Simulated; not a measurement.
The cost of calculations on Au2F3

Au2F3 has 5 atoms, and is taken here as neutral and with spin multiplicity 2. A run at the CCSD(T)/def2-SVP level (106 basis functions) finished in 63 s, on 4 threads of an Intel Xeon at 2.6 GHz, building on an earlier run. Every run below took under five minutes.

Neighbour distances: Au–Au 2.56 Å, Au–F 1.92 to 1.96 Å. Single points, run with an electronic-structure code. Settings: unrestricted; no search from other starts; core potential; started from an earlier run. Hardware for each run: 4 threads of an Intel Xeon at 2.6 GHz.

Method      Basis                      Energy (hartree)  Correlation energy (hartree)  Dipole (D)  Wall time  Notes
PBE-D4      def2-TZVP (173 functions)  −570.87983        –                             6.15        3.6 s      also forces
B97M-V      def2-TZVP (173 functions)  −570.92732        –                             –           8.0 s
r²SCAN-D4   def2-TZVP (173 functions)  −571.06192        –                             –           4.5 s
B3LYP-D4    def2-TZVP (173 functions)  −571.15408        –                             –           3.5 s
PBE0-D4     def2-TZVP (173 functions)  −570.75046        –                             –           3.9 s
r²SCANh-D4  def2-TZVP (173 functions)  −570.98352        –                             –           5.5 s
MP2         def2-TZVP (173 functions)  −569.52102        −1.61655                      –           3.6 s      3 frozen orbitals
CCSD(T)     def2-SVP (106 functions)   −568.77525        −1.27317                      –           63 s       3 frozen orbitals

No ratio to PBE-D4/def2-TZVP is drawn for the higher levels, since the runs differ in settings. ⟨S²⟩ of the unrestricted determinant reaches 0.91, against 0.75 for a pure spin state.

The CCSD(T)/def2-SVP run was launched with:
    dft run in.yaml --threads 4 --pin off --events-out ev --progress --plain --max-ram 4787MiB

Each time is the wall time of a single run on a host shared with other jobs, which makes it rough. The program was a development build of December 2026, and later builds may differ in speed. The results hold for the settings shown, and need not be converged.
